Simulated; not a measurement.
# Timings for CH6AlSi2: PBE0, CCSD(T) and more

CH6AlSi2 (SMILES [CH3][Al+][SiH]=[SiH2]) has 10 atoms, and is taken here with a charge of +1 and with spin multiplicity 1. A run at the CCSD(T)/def2-SVP level (98 basis functions) finished in 7.2 s, on 1 thread of an Intel Xeon at 2.7 GHz. Every run below took under a minute.

Neighbour distances include: Si–Si 2.24 Å, Al–Si 2.37 Å, Al–C 1.94 Å, Si–H 1.48 to 1.50 Å. Single points, computed with an electronic-structure code. Each one ran with 1 thread of an Intel Xeon at 2.7 GHz.

| Method | Basis | Energy (hartree) | Correlation energy (hartree) | HOMO–LUMO gap (eV) | Wall time | Notes |
| --- | --- | --- | --- | --- | --- | --- |
| PBE0 | def2-TZVPD (220 functions) | −862.45655 | – | 4.09 | 15 s | also forces |
| MP2 | def2-TZVPP (241 functions) | −861.36116 | −0.46795 | – | 10 s | 16 frozen orbitals |
| CCSD(T) | def2-SVP (98 functions) | −861.01545 | −0.45578 | – | 7.2 s | 16 frozen orbitals |

No ratio to PBE0/def2-TZVPD is drawn for MP2/def2-TZVPP or CCSD(T)/def2-SVP, since the runs differ in settings.

The CCSD(T)/def2-SVP run was launched with `dft run input.yaml --threads 1 --pin off --max-ram 2610MiB --events-out events.jsonl --progress --plain --runs-dir runs`.

Each time is the wall time of a single run on a shared host, where other jobs can slow it. The times of the program are those of a development build of December 2026. Unless noted, its times include a search for a lower state from other starts. The results hold for the settings shown, and need not be converged.
